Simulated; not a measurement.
# The cost of calculations on SnSi2H2

SnSi2H2 has 5 atoms, and is taken here as neutral and with spin multiplicity 1. A run at the CCSD(T)/def2-TZVPP level (162 basis functions) needed 80 s, on 1 thread of an Intel Xeon at 2.5 GHz (Skylake/Cascade Lake).

Neighbour distances: Sn–Si 2.45 to 3.07 Å, Si–Si 2.24 Å, Sn–H 2.04 Å, Si–H 1.49 to 1.63 Å. Single points, run with an electronic-structure code. Settings: core potential. Each one ran with 1 thread of an Intel Xeon at 2.5 GHz (Skylake/Cascade Lake).
- PBE0 (def2-TZVPD, 160 functions; also forces): 15 s; energy −794.22130 hartree, HOMO–LUMO gap 3.37 eV, dipole 1.61 D
- CCSD(T) (def2-TZVPP, 162 functions; 14 frozen orbitals): 80 s; energy −792.91477 hartree, correlation energy −0.58817 hartree

No cost ratio is given, since the runs differ in settings.

The CCSD(T)/def2-TZVPP run was launched with `dft run input.yaml --threads 1 --pin off --max-ram 2610MiB --events-out events.jsonl --progress --plain --runs-dir runs`.

Each time is the wall time of a single run on a shared host, where other jobs can slow it. The program was a development build of December 2026, and later builds may differ in speed. Unless noted, its times include a search for a lower state from other starts. Results belong to these settings; their convergence is not shown here.
